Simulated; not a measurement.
# How long does HSE06 take for K8Ta8O25?

The system is a supercell of composition K8Ta8O25 with a charge of −1 per cell. A run at the HSE06 level (41 atoms, 1×1×1 shifted k mesh) finished in 2.9 min, on 7 threads of an Arm Neoverse V2. Every run below took under five minutes.

Cell: 41 atoms, edges of 7.971 Å, angles of 90°, 12.35 Å³ per atom. Single points with forces, populations and analysis of states, run with an electronic-structure code. Settings: a 1×1×1 shifted k mesh; spin-polarised; symmetry off.

| Method | Basis | Gap (eV) | Largest force (eV/Å) | Net moment (μB) | Wall time | Hardware |
| --- | --- | --- | --- | --- | --- | --- |
| PBE | PAW, 420 eV | 1.34 | 0.194 | 1.00 | 7.0 s | 1 × NVIDIA H100 + 2 threads, AMD EPYC 7R13 (Zen 3) |
| r²SCAN | PAW, 500 eV | 2.08 | 0.121 | 1.00 | 11 s | 1 × NVIDIA H100 + 2 threads, AMD EPYC 7R13 (Zen 3) |
| HSE06 | PAW, 420 eV | 3.55 | 0.443 | 1.00 | 2.9 min | 7 threads, Arm Neoverse V2 |

No ratio to PBE is drawn for r²SCAN or HSE06, since the runs differ in hardware or settings. From PBE to HSE06 the gap goes from 1.34 to 3.55 eV.

The HSE06 run was launched with `dft run in.yaml --threads 7 --pin off --max-ram 13300MiB --runs-dir r --events-out ev --progress --plain`.

Times are wall-clock times, each measured once on a host shared with other jobs, which makes it rough. Other jobs may have used the GPU too. The times of the program are those of a development build of December 2026. With spin, its times can include a search for a lower state. Gaps lie between the cell's highest filled and lowest empty level on the k mesh. The 1×1×1 mesh is coarse, and a denser one would cost more. The results hold for the settings shown, and need not be converged.
